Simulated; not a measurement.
# The cost of calculations on C2H4AlClO

C2H4AlClO (SMILES C[C]1(Cl)[O][AlH]1) has 9 atoms, and is taken here as neutral and with spin multiplicity 1. A run at the CCSD(T)/def2-TZVPP level (233 basis functions) needed 97 s, on 4 threads of an Arm Neoverse V1. Every run below took under five minutes.

Neighbour distances include: C–Cl 1.82 Å, Al–O 1.72 Å, Al–C 1.89 Å, C–O 1.44 Å. Single points, run with an electronic-structure code. Each one ran with 4 threads of an Arm Neoverse V1.

| Method | Basis | Energy (hartree) | Correlation energy (hartree) | HOMO–LUMO gap (eV) | Dipole (D) | Wall time | Notes |
| --- | --- | --- | --- | --- | --- | --- | --- |
| LDA | def2-TZVPP (233 functions) | −852.73850 | – | 3.06 | – | 1.2 s |  |
| BLYP-D4 | def2-TZVPP (233 functions) | −856.50667 | – | 3.12 | – | 2.2 s |  |
| B97M-V | def2-TZVPP (233 functions) | −856.34071 | – | 3.50 | – | 9.0 s |  |
| r²SCAN-D4 | def2-TZVPP (233 functions) | −856.39811 | – | 3.61 | 3.41 | 4.8 s | also forces |
| CAM-B3LYP-D4 | def2-TZVPP (233 functions) | −856.49063 | – | 7.28 | – | 4.0 s |  |
| HSE06-D4 | def2-TZVPP (233 functions) | −856.07777 | – | 4.27 | – | 3.7 s |  |
| PBE0-D4 | def2-TZVPP (233 functions) | −856.09962 | – | 5.03 | – | 3.3 s |  |
| B2PLYP | def2-TZVPP (233 functions) | −856.16922 | – | – | – | 5.5 s | 13 frozen orbitals |
| MP2 | def2-QZVPP (431 functions) | −855.32773 | −0.90734 | – | – | 29 s | 13 frozen orbitals |
| RPA@PBE | def2-TZVPP (233 functions) | −855.69455 | −1.36552 | – | – | 5.5 s | 13 frozen orbitals |
| CCSD(T) | def2-TZVPP (233 functions) | −855.30803 | −0.91502 | – | – | 97 s | 13 frozen orbitals |

With matching settings and hardware, B2PLYP/def2-TZVPP took about 4.6 times as long as LDA/def2-TZVPP, RPA@PBE/def2-TZVPP about 4.6 times and CCSD(T)/def2-TZVPP about 80 times. No ratio to LDA/def2-TZVPP is drawn for r²SCAN-D4/def2-TZVPP or MP2/def2-QZVPP, since the runs differ in settings.

The CCSD(T)/def2-TZVPP run was launched with `dft run in.yaml --threads 4 --pin off --events-out ev --progress --plain --max-ram 10444MiB`.

Times are wall-clock times, each measured once on a shared host, where other jobs can slow it. The times of the program are those of a development build of December 2026. Unless noted, its times include a search for a lower state from other starts. The results hold for the settings shown, and need not be converged.
